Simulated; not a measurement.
# Timings for GeSi3NH11: r²SCAN, CCSD(T) and more

GeSi3NH11 (SMILES [SiH3]N[SiH]([SiH3])[GeH3]) has 16 atoms, and is taken here as neutral and with spin multiplicity 1. A run at the CCSD(T)/def2-SVP level (155 basis functions) needed 2.4 min, on 2 threads of an AMD EPYC (Zen 3). Every run below took under five minutes.

Neighbour distances include: Ge–Si 2.40 Å, Si–Si 2.35 Å, Si–N 1.75 to 1.76 Å, Ge–H 1.54 to 1.55 Å. Single points, run with an electronic-structure code. Each one ran with 2 threads of an AMD EPYC (Zen 3).
- MP2 (def2-TZVPP, 359 functions; 25 frozen orbitals): 65 s; energy −3003.97528 hartree, correlation energy −0.85797 hartree
- CCSD(T) (def2-SVP, 155 functions; 25 frozen orbitals): 2.4 min; energy −3003.28333 hartree, correlation energy −0.81003 hartree

No ratio is drawn from the two times, since the runs differ in settings.

Another geometry was used too. Neighbour distances include: Ge–Si 2.35 Å, Si–Si 2.32 Å, Si–N 1.73 to 1.74 Å, Ge–H 1.50 to 1.51 Å. Single point, run with an electronic-structure code. Settings: def2-SVP (155 functions); no search from other starts. r²SCAN-D4 took 9.3 s on 2 threads of an AMD EPYC (Zen 3). Result: energy −3006.17199 hartree, HOMO–LUMO gap 4.93 eV.

The CCSD(T)/def2-SVP run was launched with `dft run input.yaml --threads 2 --pin off --max-ram 5220MiB --events-out events.jsonl --progress --plain --runs-dir runs`.

Times are wall-clock times, each measured once on a shared host, where other jobs can slow it. The times of the program are those of a development build of December 2026. Unless noted, its times include a search for a lower state from other starts. The results hold for the settings shown, and need not be converged.
